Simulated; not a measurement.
Timings for Mo3: PBE, RPA@PBE and more

Mo3 has 3 atoms, and is taken here as neutral and with spin multiplicity 5, which need not be its ground state. A run at the RPA@PBE/def2-TZVP level (120 basis functions) took 4.5 s, on 4 threads of an Intel Xeon Platinum 8259CL (Cascade Lake), building on an earlier run. Every run below took under a minute.

Neighbour distances: Mo–Mo 2.22 to 2.74 Å. Single points, computed with an electronic-structure code. Settings: def2-TZVP (120 functions); unrestricted; no search from other starts; core potential; started from an earlier run. Hardware for each run: 4 threads of an Intel Xeon Platinum 8259CL (Cascade Lake).

Method      Energy (hartree)  Correlation energy (hartree)  Wall time  Notes
BLYP-D4     −204.45313        –                             2.8 s
PBE-D4      −204.59854        –                             2.5 s
r²SCAN-D4   −204.59512        –                             5.5 s
HF          −202.53023        –                             3.7 s
HSE06-D4    −204.44029        –                             3.8 s
r²SCAN0-D4  −204.42504        –                             6.0 s
ωB97X-V     −204.25778        –                             26 s
RPA@PBE     −204.04374        −1.77864                      4.5 s      no frozen orbitals

No ratio to PBE-D4 is drawn for the higher levels, because of a start from an earlier run. ⟨S²⟩ of the unrestricted determinant reaches 10.79, against 6.00 for a pure spin state.

The RPA@PBE run was launched with:
    dft run in.yaml --threads 4 --pin off --events-out ev --progress --plain --max-ram 3916MiB

Times are wall-clock times, each measured once on a host shared with other jobs, which makes it rough. The times of the program are those of a development build of December 2026. The results hold for the settings shown, and need not be converged.
